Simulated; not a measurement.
# What r²SCAN and CCSD(T) cost for C7H6BN

C7H6BN (SMILES C=CC1=CBC(C#N)=C1) has 15 atoms, and is taken here as neutral and with spin multiplicity 1. A run at the CCSD(T)/def2-SVP level (156 basis functions) took 3.6 min, on 2 threads of an AMD EPYC (Zen 3). Every run below took under five minutes.

Neighbour distances include: C–N 1.16 Å, C–C 1.35 to 1.51 Å, B–C 1.56 to 1.60 Å, C–H 1.09 to 1.10 Å. Single points, run with an electronic-structure code. Hardware for each run: 2 threads of an AMD EPYC (Zen 3).

| Method | Basis | Energy (hartree) | Correlation energy (hartree) | Wall time | Notes |
| --- | --- | --- | --- | --- | --- |
| MP2 | def2-TZVPP (363 functions) | −349.11421 | −1.35798 | 66 s | 9 frozen orbitals |
| CCSD(T) | def2-SVP (156 functions) | −348.60387 | −1.23297 | 3.6 min | 9 frozen orbitals |

No ratio is drawn from the two times, since the runs differ in settings.

Another geometry was used too. Neighbour distances include: C–N 1.15 Å, C–C 1.33 to 1.49 Å, B–C 1.55 to 1.59 Å, C–H 1.08 Å. Single point, run with an electronic-structure code. Settings: def2-SVP (156 functions); no search from other starts. r²SCAN-D4 took 9.9 s on 2 threads of an AMD EPYC (Zen 3). Result: energy −349.39703 hartree, HOMO–LUMO gap 1.69 eV.

The CCSD(T)/def2-SVP run was launched with `dft run input.yaml --threads 2 --pin off --max-ram 5220MiB --events-out events.jsonl --progress --plain --runs-dir runs`.

Times are wall-clock times, each measured once on a shared host, where other jobs can slow it. The program was a development build of December 2026, and later builds may differ in speed. Unless noted, its times include a search for a lower state from other starts. Results belong to these settings; their convergence is not shown here.
